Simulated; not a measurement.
# How long does CCSD(T) take for C4H9F2OS?

C4H9F2OS (SMILES COC[S+](CF)CF) has 17 atoms, and is taken here with a charge of +1 and with spin multiplicity 1. A run at the CCSD(T)/def2-SVP level (161 basis functions) finished in 89 s, on 4 threads of an Arm Neoverse V1. Every run below took under five minutes.

Neighbour distances: C–S 1.86 to 2.03 Å, C–F 1.34 to 1.35 Å, C–O 1.32 to 1.44 Å, C–H 1.10 Å. Single points, run with an electronic-structure code. Hardware for each run: 4 threads of an Arm Neoverse V1.

| Method | Basis | Energy (hartree) | Correlation energy (hartree) | Wall time | Notes |
| --- | --- | --- | --- | --- | --- |
| MP2 | def2-TZVPP (385 functions) | −829.45255 | −1.58516 | 16 s | 12 frozen orbitals |
| CCSD(T) | def2-SVP (161 functions) | −828.55243 | −1.34894 | 89 s | 12 frozen orbitals |

No ratio is drawn from the two times, since the runs differ in settings.

Another geometry was used too. Neighbour distances: C–S 1.85 to 1.97 Å, C–F 1.34 Å, C–O 1.33 to 1.43 Å, C–H 1.09 to 1.10 Å. Single point, run with an electronic-structure code. Settings: def2-SVP (161 functions); no search from other starts. r²SCAN-D4 took 2.8 s on 4 threads of an Arm Neoverse V1. Result: energy −829.92203 hartree.

The CCSD(T)/def2-SVP run was launched with `dft run input.yaml --threads 4 --pin off --max-ram 7830MiB --events-out events.jsonl --progress --plain --runs-dir runs`.

Each time is the wall time of a single run on a host shared with other jobs, which makes it rough. The times of the program are those of a development build of December 2026. Unless noted, its times include a search for a lower state from other starts. The results hold for the settings shown, and need not be converged.
